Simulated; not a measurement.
# How long does r²SCAN take for ZrNb2N4?

The system is a crystal of composition ZrNb2N4. A run at the r²SCAN level (14 atoms, 6×6×6 k mesh) took 43 s, on 1 thread of an Intel Xeon at 2.5 GHz (Skylake/Cascade Lake).

Starting cell: 14 atoms, space group Fd-3m, edges of 6.244 Å, angles of 60°, 12.29 Å³ per atom. Relaxation of cell and atoms, computed with an electronic-structure code. Settings: plane waves to 420 eV with PAW; a 3×3×3 k mesh; no spin polarisation. PBE took 27 s on 1 thread of an Intel Xeon at 2.5 GHz (Skylake/Cascade Lake). Result: relaxed volume 12.66 Å³/atom, no gap.

Another cell: 14 atoms, space group Fd-3m, edges of 6.304 Å, angles of 60°, 12.66 Å³ per atom. Single point with forces and stress, computed with an electronic-structure code. Settings: plane waves to 500 eV with PAW; a 6×6×6 k mesh; no spin polarisation. r²SCAN took 43 s on 1 thread of an Intel Xeon at 2.5 GHz (Skylake/Cascade Lake). Result: no gap, pressure −2.1 GPa, largest force 0.092 eV/Å.

The r²SCAN run was launched with `dft run input.yaml --threads 1 --pin off --max-ram 2560MiB --backend cpu --events-out ev --progress --plain --runs-dir out`.

Times are wall-clock times, each measured once on a host shared with other jobs, which makes it rough. The program was a development build of December 2026, and later builds may differ in speed. Results belong to these settings; their convergence is not shown here.
